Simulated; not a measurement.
# C11H17NO2: results and run times by method

C11H17NO2 has 31 atoms, and is taken here with a charge of +1 and with spin multiplicity 2. A run at the PBE0-D4/def2-SVP level (281 basis functions) needed 79 s, on 4 threads of an Arm Neoverse V1. Every run below took under five minutes.

Neighbour distances: C–O 1.26 to 1.28 Å, C–N 1.49 to 1.51 Å, C–C 1.40 to 1.52 Å, C–H 1.10 to 1.13 Å. No bond of normal length joins C4H12N and C7H5O2, which come within 1.80 Å. Single points, computed with an electronic-structure code. Settings: def2-SVP (281 functions); unrestricted; no search from other starts. Hardware for each run: 4 threads of an Arm Neoverse V1.
- PBE-D4 (started from an earlier run): 41 s; energy −633.09407 hartree
- PBE0-D4: 79 s; energy −633.12716 hartree

No ratio is drawn from the two times, since the runs differ in settings.

The PBE0-D4 run was launched with `dft run in.yaml --threads 4 --pin off --events-out ev --progress --plain --max-ram 6963MiB`.

Times are wall-clock times, each measured once on a shared host, where other jobs can slow it. The times of the program are those of a development build of December 2026. Results belong to these settings; their convergence is not shown here.
